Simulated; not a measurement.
Timings for CHNSi: PBE, CCSDT(Q) and more

CHNSi has 4 atoms, and is taken here with a charge of +1 and with spin multiplicity 4, which need not be its ground state. A run at the CCSDT(Q)/cc-pVTZ level (108 basis functions) needed 1.8 min, on one NVIDIA H100 GPU and 2 threads of an AMD EPYC 7R13 (Zen 3).

Neighbour distances: Si–N 1.68 Å, C–N 1.21 Å, C–H 1.08 Å. Single points, run with an electronic-structure code. Settings: unrestricted.

Method    Basis                       Energy (hartree)  Correlation energy (hartree)  Wall time  Hardware                                            Notes
PBE       cc-pVTZ (108 functions)     −382.24937        –                             9.5 s      1 × NVIDIA H100 + 2 threads, AMD EPYC 7R13 (Zen 3)
r²SCAN    cc-pVTZ (108 functions)     −382.43693        –                             9.0 s      1 × NVIDIA H100 + 2 threads, AMD EPYC 7R13 (Zen 3)
HF        cc-pVTZ (108 functions)     −381.46184        –                             4.1 s      1 thread, AMD EPYC 7R13 (Zen 3)
B3LYP     cc-pVTZ (108 functions)     −382.51696        –                             7.0 s      1 × NVIDIA H100 + 2 threads, AMD EPYC 7R13 (Zen 3)
PBE0      cc-pVTZ (108 functions)     −382.26928        –                             8.5 s      1 × NVIDIA H100 + 2 threads, AMD EPYC 7R13 (Zen 3)
ωB97M-V   cc-pVTZ (108 functions)     −382.44033        –                             9.0 s      1 × NVIDIA H100 + 2 threads, AMD EPYC 7R13 (Zen 3)
B2PLYP    cc-pVTZ (108 functions)     −382.30620        –                             15 s       1 × NVIDIA H100 + 2 threads, AMD EPYC 7R13 (Zen 3)  7 frozen orbitals
RPA@PBE   cc-pVTZ (108 functions)     −382.05824        −0.64877                      11 s       1 × NVIDIA H100 + 2 threads, AMD EPYC 7R13 (Zen 3)  7 frozen orbitals
CCSD(T)   cc-pVTZ (108 functions)     −381.86457        −0.40272                      19 s       1 × NVIDIA H100 + 2 threads, AMD EPYC 7R13 (Zen 3)  7 frozen orbitals
CCSD(T)   def2-QZVPP (214 functions)  −381.89792        −0.42416                      60 s       4 threads, Intel Xeon 6975P-C (Granite Rapids)      7 frozen orbitals
CCSDT(Q)  cc-pVTZ (108 functions)     −381.86851        −0.40665                      1.8 min    1 × NVIDIA H100 + 2 threads, AMD EPYC 7R13 (Zen 3)  7 frozen orbitals

No ratio to PBE/cc-pVTZ is drawn for the higher levels, because of different hardware or settings or searches for a lower state. ⟨S²⟩ of the unrestricted determinant reaches 4.15, against 3.75 for a pure spin state. CCSDT(Q)/cc-pVTZ lies 3.94 millihartree below CCSD(T)/cc-pVTZ. The T1 diagnostic reaches 0.061, so coupled cluster is less dependable here than usual.

The CCSDT(Q)/cc-pVTZ run was launched with:
    dft run in.yaml --threads 2 --pin off --events-out ev --progress --plain --max-ram 24576MiB --backend cuda --devices 0, --max-vram 18GiB

Each time is the wall time of a single run on a host shared with other jobs, which makes it rough. Other jobs may have used the GPU too. The times of the program are those of a development build of December 2026. Unless noted, its times include a search for a lower state from other starts. Results belong to these settings; their convergence is not shown here.
